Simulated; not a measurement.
# K2PdF4 at 2 levels of theory: results, times and hardware

The system is a crystal of composition K2PdF4. A relaxation of cell and atoms at the r²SCAN+rVV10 level (7 atoms, 6×6×6 k mesh) needed 1.9 min, on 4 threads of an Arm Neoverse V2. Every run below took under five minutes.

Starting cell: 7 atoms, space group I-4, edges of 7.684 Å, angles of 142.7°, 142.7° and 53.8°, 23.66 Å³ per atom. Relaxation of cell and atoms, run with an electronic-structure code. Settings: plane waves to 500 eV with PAW; a 6×6×6 k mesh; no spin polarisation. r²SCAN+rVV10 took 1.9 min on 4 threads of an Arm Neoverse V2. Result: relaxed volume 22.79 Å³/atom, no gap.

Starting cell: 7 atoms, space group P1, edges of 7.646, 7.710 and 7.704 Å, angles of 143.6°, 143.3° and 53°, 22.80 Å³ per atom. Relaxation of cell and atoms, run with an electronic-structure code. Settings: plane waves to 420 eV with PAW; a 6×6×6 k mesh; no spin polarisation. PBEsol took 4.1 min on 4 threads of an Arm Neoverse V2. Result: relaxed volume 19.18 Å³/atom, gap 1.63 eV.

The r²SCAN+rVV10 run was launched with `dft run input.yaml --threads 4 --pin off --max-ram 4608MiB --backend cpu --events-out ev --progress --plain --runs-dir out`.

Times are wall-clock times, each measured once on a host shared with other jobs, which makes it rough. The times of the program are those of a development build of December 2026. Gaps are read on the k mesh, which can miss the band edges. The results hold for the settings shown, and need not be converged.
